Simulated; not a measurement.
# MgLuAu2 at 2 levels of theory: results, times and hardware

The system is a crystal of composition MgLuAu2. A relaxation of cell and atoms at the r²SCAN level (4 atoms, 12×12×12 k mesh) took 2.7 min, on 1 thread of an Arm Neoverse V2.

Starting cell: 4 atoms, space group Fm-3m, edges of 4.795 Å, angles of 60°, 19.49 Å³ per atom. Relaxations of cell and atoms, computed with an electronic-structure code. Settings: a 12×12×12 k mesh; no spin polarisation.

| Method | Basis | Relaxed volume (Å³/atom) | Gap (eV) | Wall time | Hardware |
| --- | --- | --- | --- | --- | --- |
| PBE | PAW, 420 eV | 20.16 | none | 39 s | 1 thread, AMD EPYC 9R45 (Zen 5) |
| r²SCAN | PAW, 500 eV | 19.61 | none | 2.7 min | 1 thread, Arm Neoverse V2 |

No ratio is drawn from the two times, since the runs differ in hardware and settings.

The r²SCAN run was launched with `dft run input.yaml --threads 1 --pin off --max-ram 2560MiB --backend cpu --events-out ev --progress --plain --runs-dir out`.

Times are wall-clock times, each measured once on a shared host, where other jobs can slow it. The times of the program are those of a development build of December 2026. The results hold for the settings shown, and need not be converged.
